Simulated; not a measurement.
# How long does CCSD(T) take for SnSiNH4?

SnSiNH4 (SMILES N[SiH]=[SnH]) has 7 atoms, and is taken here as neutral and with spin multiplicity 2. A run at the CCSD(T)/def2-SVP level (78 basis functions) finished in 20 s, on 1 thread of an AMD EPYC 7R43 (Zen 3). Every run below took under a minute.

Neighbour distances include: Sn–Si 2.58 Å, Si–N 1.71 Å, Sn–H 1.80 Å, Si–H 1.50 Å. Single points, computed with an electronic-structure code. Settings: unrestricted; core potential. Each one ran with 1 thread of an AMD EPYC 7R43 (Zen 3).

| Method | Basis | Energy (hartree) | Correlation energy (hartree) | Dipole (D) | Wall time | Notes |
| --- | --- | --- | --- | --- | --- | --- |
| PBE0 | def2-TZVPD (172 functions) | −560.79241 | – | 2.55 | 14 s | also forces |
| MP2 | def2-TZVPP (179 functions) | −559.72418 | −0.63683 | – | 13 s | 10 frozen orbitals |
| CCSD(T) | def2-SVP (78 functions) | −559.31478 | −0.40898 | – | 20 s | 10 frozen orbitals |

No ratio to PBE0/def2-TZVPD is drawn for MP2/def2-TZVPP or CCSD(T)/def2-SVP, since the runs differ in settings.

Another geometry was used too. Neighbour distances include: Sn–Si 2.48 Å, Si–N 1.71 Å, Sn–H 1.80 Å, Si–H 1.47 Å. Single point, run with an electronic-structure code. Settings: def2-SVP (78 functions); unrestricted; no search from other starts; core potential. r²SCAN-D4 took 4.2 s on 1 thread of an AMD EPYC 7R43 (Zen 3). Result: energy −560.81710 hartree.

The CCSD(T)/def2-SVP run was launched with `dft run input.yaml --threads 1 --pin off --max-ram 2610MiB --events-out events.jsonl --progress --plain --runs-dir runs`.

Each time is the wall time of a single run on a shared host, where other jobs can slow it. The program was a development build of December 2026, and later builds may differ in speed. Unless noted, its times include a search for a lower state from other starts. The results hold for the settings shown, and need not be converged.
